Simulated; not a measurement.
# Timings for C2H8GaNSi: PBE, CCSD(T) and more

C2H8GaNSi (SMILES [SiH3][CH2][Ga]1[CH2][NH]1) has 13 atoms, and is taken here as neutral and with spin multiplicity 1. A run at the CCSD(T)/def2-TZVPP level (295 basis functions) finished in 4.9 s, on one NVIDIA H100 GPU and 2 threads of an AMD EPYC 7R13 (Zen 3).

Neighbour distances include: Ga–N 1.81 Å, Ga–C 1.94 to 1.95 Å, Si–C 1.87 Å, C–N 1.48 Å. Single points, run with an electronic-structure code. Each run used one NVIDIA H100 GPU and 2 threads of an AMD EPYC 7R13 (Zen 3).

| Method | Basis | Energy (hartree) | Correlation energy (hartree) | HOMO–LUMO gap (eV) | Dipole (D) | Wall time | Notes |
| --- | --- | --- | --- | --- | --- | --- | --- |
| PBE-D4 | def2-TZVPP (295 functions) | −2349.51591 | – | 3.47 | 1.24 | 3.0 s | also forces |
| r²SCAN-D4 | def2-TZVPP (295 functions) | −2350.01274 | – | 3.92 | 1.34 | 3.3 s | also forces |
| B3LYP-D4 | def2-TZVPP (295 functions) | −2350.22240 | – | 5.00 | 1.45 | 6.5 s | also forces |
| PBE0-D4 | def2-TZVPP (295 functions) | −2349.59719 | – | 5.45 | – | 3.9 s |  |
| ωB97X-V | def2-TZVPP (295 functions) | −2349.86422 | – | 9.69 | – | 6.0 s |  |
| B2PLYP | def2-TZVPP (295 functions) | −2349.52073 | – | – | – | 2.9 s | 17 frozen orbitals |
| MP2 | def2-QZVPP (570 functions) | −2348.28139 | −1.20975 | – | – | 5.5 s | 17 frozen orbitals |
| CCSD(T) | def2-TZVPP (295 functions) | −2348.01153 | −0.99536 | – | – | 4.9 s | 17 frozen orbitals |

No ratio to PBE-D4/def2-TZVPP is drawn for the higher levels, because of different settings or a GPU on a shared host.

The CCSD(T)/def2-TZVPP run was launched with `dft run in.yaml --threads 2 --pin off --events-out ev --progress --plain --max-ram 22528MiB --backend cuda --devices 0, --max-vram 18GiB`.

Each time is the wall time of a single run on a shared host, where other jobs can slow it. Other jobs may have used the GPU too. The times of the program are those of a development build of December 2026. Unless noted, its times include a search for a lower state from other starts. The results hold for the settings shown, and need not be converged.
